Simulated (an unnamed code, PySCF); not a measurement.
# C3H9BSi: results and run times by method

C3H9BSi (SMILES B1CCC[SiH2]1) has 14 atoms, and is taken here as neutral and with spin multiplicity 1. A run at the CCSD(T)/def2-SVP level (119 basis functions) took 5.1 s in the unnamed code, on 2 threads of an Intel Xeon 6975P-C (Granite Rapids).

Neighbour distances include: Si–C 1.91 Å, B–Si 2.02 Å, C–C 1.54 Å, B–C 1.56 Å. Single points, computed with the unnamed code. Each one ran with 2 threads of an Intel Xeon 6975P-C (Granite Rapids).

| Method | Basis | Energy (hartree) | Correlation energy (hartree) | Wall time | Notes |
| --- | --- | --- | --- | --- | --- |
| MP2 | def2-TZVPP (292 functions) | −433.23242 | −0.73792 | 5.4 s | 9 frozen orbitals |
| CCSD(T) | def2-SVP (119 functions) | −432.93385 | −0.69382 | 5.1 s | 9 frozen orbitals |

No cost ratio is given, since the runs differ in settings.

Another geometry was used too. Neighbour distances include: Si–C 1.92 Å, B–Si 1.96 Å, C–C 1.53 to 1.54 Å, B–C 1.57 Å. NMR calculation with field gradients, computed with PySCF 2.14.0 (with in-house routines). Settings: pcSseg-1 (137 functions); density fitting; PBE0. Result: mean C shielding 156.5 ppm, mean H shielding 28.48 ppm, HOMO–LUMO gap 5.70 eV.

Neighbour distances include: Si–C 1.92 Å, B–Si 1.96 Å, C–C 1.53 to 1.54 Å, B–C 1.57 Å. Single point, computed with the unnamed code. Settings: def2-SVP (119 functions); no search from other starts. r²SCAN-D4 took 1.2 s on 2 threads of an Intel Xeon 6975P-C (Granite Rapids). Result: energy −433.72784 hartree.

The CCSD(T)/def2-SVP run was launched with `dft run input.yaml --threads 2 --pin off --max-ram 4350MiB --events-out events.jsonl --progress --plain --runs-dir runs`.

Each time is the wall time of a single run on a host shared with other jobs, which makes it rough. The unnamed code was a development build of December 2026, and later builds may differ in speed. Unless noted, its times include a search for a lower state from other starts. The results hold for the settings shown, and need not be converged.
